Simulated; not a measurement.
# How long does RPA@PBE take for CuBr2?

CuBr2 has 3 atoms, and is taken here as neutral and with spin multiplicity 4, which need not be its ground state. A run at the RPA@PBE/def2-TZVP level (141 basis functions) finished in 4.0 s, on 4 threads of an Arm Neoverse V2, building on an earlier run.

Neighbour distances: Cu–Br 2.43 Å. Single points, run with an electronic-structure code. Settings: def2-TZVP (141 functions); unrestricted; no search from other starts; started from an earlier run. Each run used 4 threads of an Arm Neoverse V2.

| Method | Energy (hartree) | Correlation energy (hartree) | Wall time | Notes |
| --- | --- | --- | --- | --- |
| PBE-D4 | −6787.77107 | – | 5.5 s |  |
| revPBE-D4 | −6788.24964 | – | 5.5 s |  |
| B97M-V | −6787.51024 | – | 10 s |  |
| r²SCAN-D4 | −6788.74205 | – | 6.5 s |  |
| HF | −6783.77337 | – | 7.0 s |  |
| B3LYP-D4 | −6788.88677 | – | 4.7 s |  |
| PBE0-D4 | −6787.93695 | – | 6.0 s |  |
| MP2 | −6784.62833 | −0.85496 | 7.5 s | 27 frozen orbitals |
| RPA@PBE | −6784.97111 | −1.34997 | 4.0 s | 27 frozen orbitals |

No ratio to PBE-D4 is drawn for the higher levels, because of a start from an earlier run.

The RPA@PBE run was launched with `dft run in.yaml --threads 4 --pin off --events-out ev --progress --plain --max-ram 3916MiB`.

Times are wall-clock times, each measured once on a shared host, where other jobs can slow it. The program was a development build of December 2026, and later builds may differ in speed. Results belong to these settings; their convergence is not shown here.
